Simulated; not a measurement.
# How long does HSE06 take for Al48AsHO71?

The system is a supercell of composition Al48AsHO71 with a charge of −1 per cell. A run at the HSE06 level (121 atoms, 1×1×1 shifted k mesh) took 47 s, on one NVIDIA GB200 GPU and 8 threads of an Arm Neoverse V2.

Cell: 121 atoms, edges of 9.548, 9.548 and 13.014 Å, angles of 90°, 90° and 120°, 8.49 Å³ per atom. Single point with forces, populations and analysis of states, computed with an electronic-structure code. Settings: plane waves to 420 eV with PAW; a 1×1×1 shifted k mesh; spin-polarised; symmetry off. HSE06 took 47 s on one NVIDIA GB200 GPU and 8 threads of an Arm Neoverse V2. Result: gap 2.00 eV, largest force 0.161 eV/Å, net moment 1.00 μB.

Starting cell: 121 atoms, edges of 9.548, 9.548 and 13.014 Å, angles of 90°, 90° and 120°, 8.49 Å³ per atom. Its atoms' positions may differ from those above. Relaxation of the atoms, run with an electronic-structure code. Further output: populations. Settings: plane waves to 420 eV with PAW; a 1×1×1 shifted k mesh; spin-polarised; symmetry off. PBEsol took 22 s on one NVIDIA GB200 GPU and 8 threads of an Arm Neoverse V2. Result: gap 0.77 eV, net moment 1.00 μB.

The HSE06 run was launched with `dft run in.yaml --threads 8 --pin off --max-ram 118750MiB --runs-dir r --events-out ev --progress --plain --backend cuda --devices 0, --max-vram 170GiB`.

Times are wall-clock times, each measured once on a shared host, where other jobs can slow it. Other jobs may have used the GPU too. The times of the program are those of a development build of December 2026. With spin, its times can include a search for a lower state. Gaps lie between the cell's highest filled and lowest empty level on the k mesh. The 1×1×1 mesh is coarse, and a denser one would cost more. Some runs may not have reached the lowest state. Results belong to these settings; their convergence is not shown here.
